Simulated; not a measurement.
# What PBE and r²SCAN cost for Cd2Se3

The system is a crystal of composition Cd2Se3. A run at the r²SCAN level (5 atoms, 12×12×12 k mesh) needed 2.5 min, on 1 thread of an Arm Neoverse V2. Every run below took under five minutes.

Cell: 5 atoms, space group R-3m, edges of 8.648 Å, angles of 28.5°, 26.04 Å³ per atom. Single points with forces and stress, computed with an electronic-structure code. Settings: a 12×12×12 k mesh; no spin polarisation. Each one ran with 1 thread of an Arm Neoverse V2.
- PBE (plane waves to 420 eV with PAW; also bands on a path, DOS, Bader charges, populations and fields on a grid): 4.3 min; no gap, pressure 0.0 GPa, largest force 0.001 eV/Å
- r²SCAN (plane waves to 500 eV with PAW): 2.5 min; no gap, pressure −1.7 GPa, largest force 0.195 eV/Å

No ratio is drawn from the two times, since the runs differ in settings.

The r²SCAN run was launched with `dft run input.yaml --threads 1 --pin off --max-ram 2560MiB --backend cpu --events-out ev --progress --plain --runs-dir out`.

Each time is the wall time of a single run on a host shared with other jobs, which makes it rough. The times of the program are those of a development build of December 2026. The results hold for the settings shown, and need not be converged.
